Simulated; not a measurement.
# How long does MP2 take for CF2NOSi?

CF2NOSi has 6 atoms, and is taken here with a charge of +1 and with spin multiplicity 1. A run at the MP2/6-31++G** level (112 basis functions) needed 1.5 s, on 4 threads of an Arm Neoverse V2. Every run below took under ten seconds.

Neighbour distances: Si–F 1.58 Å, Si–N 1.69 Å, C–O 1.16 Å, C–N 1.20 Å. Single point, computed with an electronic-structure code. Settings: cc-pVTZ-DK (184 functions). r²SCAN0 took 2.8 s on 4 threads of an Arm Neoverse V2. Result: energy −657.80412 hartree.

Another geometry was used too. Neighbour distances: Si–F 1.65 to 1.66 Å, Si–N 1.61 Å, C–O 1.15 Å, C–N 1.21 Å. The geometry need not be a minimum. Single point with forces, run with an electronic-structure code. Settings: 6-31++G** (112 functions). MP2 (10 frozen orbitals) took 1.5 s on 4 threads of an Arm Neoverse V2. Result: energy −655.64520 hartree, correlation energy −0.89573 hartree.

The MP2/6-31++G** run was launched with `dft run in.yaml --threads 4 --pin off --events-out ev --progress --plain --max-ram 10444MiB`.

Each time is the wall time of a single run on a shared host, where other jobs can slow it. The times of the program are those of a development build of December 2026. Unless noted, its times include a search for a lower state from other starts. The results hold for the settings shown, and need not be converged.
